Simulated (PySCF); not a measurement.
What BLYP and PBE0 cost for C5H8OSi

C5H8OSi (SMILES C=CC#C[SiH2]OC) has 15 atoms, and is taken here as neutral and with spin multiplicity 1. A TDDFT calculation at the PBE0/def2-SVPD level (211 basis functions) needed 46 s in PySCF, on 1 thread of an Arm Neoverse V1. Every run below took under a minute.

Neighbour distances include: Si–O 1.62 Å, Si–C 1.85 Å, C–O 1.39 Å, C–C 1.21 to 1.41 Å. TDDFT calculations with polarisability, computed with PySCF 2.14.0 (with in-house routines). Settings: density fitting. Hardware for each run: 1 thread of an Arm Neoverse V1.

Method  Basis                          Lowest singlet excitation (eV)  HOMO–LUMO gap (eV)  Wall time  Notes
BLYP    MINI (47 functions)            3.56                            3.52                6.0 s      3 singlets; continuum solvent, chloroform
OLYP    6-311+G(2d,p) (245 functions)  4.58                            3.99                46 s       3 singlets and 2 triplets; Tamm–Dancoff
PBE0    def2-SVPD (211 functions)      5.12                            5.95                46 s       6 singlets and 2 triplets

No ratio to BLYP/MINI is drawn for PBE0/def2-SVPD, since the runs differ in settings.

Times are wall-clock times, each measured once on a host shared with other jobs, which makes it rough. The results hold for the settings shown, and need not be converged.
